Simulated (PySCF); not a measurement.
# SnI3 at 9 levels of theory: results, times and hardware

SnI3 has 4 atoms, and is taken here as neutral and with spin multiplicity 2. A run at the CCSD(T)/def2-SVP level (104 basis functions) took 5.4 min in PySCF, on 2 threads of an Intel Xeon 6975P-C (Granite Rapids). Every run below took under ten minutes.

Neighbour distances: Sn–I 2.71 Å. Single points, computed with PySCF 2.14.0. Settings: unrestricted; density fitting; core potential. Hardware for each run: 2 threads of an Intel Xeon 6975P-C (Granite Rapids).

| Method | Basis | Energy (hartree) | Correlation energy (hartree) | Dipole (D) | Wall time | Notes |
| --- | --- | --- | --- | --- | --- | --- |
| PBE-D4 | def2-TZVPP (200 functions) | −1107.53975 | – | 0.98 | 17 s |  |
| SVWN5 | def2-TZVPP (200 functions) | −1106.02720 | – | 0.94 | 11 s |  |
| r²SCAN-D4 | def2-TZVPP (200 functions) | −1108.00020 | – | 1.07 | 28 s |  |
| B3LYP-D4 | def2-TZVPP (200 functions) | −1107.93528 | – | 1.15 | 15 s |  |
| PBE0-D4 | def2-TZVPP (200 functions) | −1107.62089 | – | 1.12 | 2.4 min |  |
| ωB97M-V | def2-TZVPP (200 functions) | −1107.46275 | – | 1.22 | 57 s |  |
| B2PLYP | def2-TZVPP (200 functions) | −1106.85354 | – | – | 2.5 min | 16 frozen orbitals |
| MP2 | def2-TZVPP (200 functions) | −1105.25779 | −1.77625 | – | 71 s | 16 frozen orbitals |
| CCSD(T) | def2-SVP (104 functions) | −1103.91877 | −0.47489 | – | 5.4 min | 16 frozen orbitals |

With matching settings and hardware, ωB97M-V/def2-TZVPP took about 3.3 times as long as PBE-D4/def2-TZVPP, B2PLYP/def2-TZVPP about 8.6 times and MP2/def2-TZVPP about 4.2 times. No ratio to PBE-D4/def2-TZVPP is drawn for CCSD(T)/def2-SVP, since the runs differ in settings.

The CCSD(T)/def2-SVP run was launched with `python input.py`.

Times are wall-clock times, each measured once on a host shared with other jobs, which makes it rough. The results hold for the settings shown, and need not be converged.
